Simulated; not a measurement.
# CH5GaSi2 at 2 levels of theory: results, times and hardware

CH5GaSi2 (SMILES [CH2]1[SiH]=[SiH][GaH]1) has 9 atoms, and is taken here as neutral and with spin multiplicity 1. A run at the r²SCAN-D4/def2-SVP level (107 basis functions) needed 1.4 s, on 2 threads of an Intel Xeon Platinum 8488C (Sapphire Rapids).

Neighbour distances include: Ga–Si 2.44 Å, Ga–C 2.25 Å, Si–Si 2.38 Å, Si–C 1.85 Å. Single points, run with an electronic-structure code. Hardware for each run: 2 threads of an Intel Xeon Platinum 8488C (Sapphire Rapids).

| Method | Basis | Energy (hartree) | HOMO–LUMO gap (eV) | Wall time | Notes |
| --- | --- | --- | --- | --- | --- |
| r²SCAN-D4 | def2-SVP (107 functions) | −2544.32135 | 1.79 | 1.4 s | no search from other starts |
| HF | STO-3G (46 functions) | −2512.24854 | – | 0.58 s |  |

No ratio is drawn from the two times, since the runs differ in settings.

The r²SCAN-D4/def2-SVP run was launched with `dft run input.yaml --threads 2 --pin off --max-ram 4350MiB --events-out events.jsonl --progress --plain --runs-dir runs`.

Times are wall-clock times, each measured once on a shared host, where other jobs can slow it. The times of the program are those of a development build of December 2026. Unless noted, its times include a search for a lower state from other starts. The results hold for the settings shown, and need not be converged.
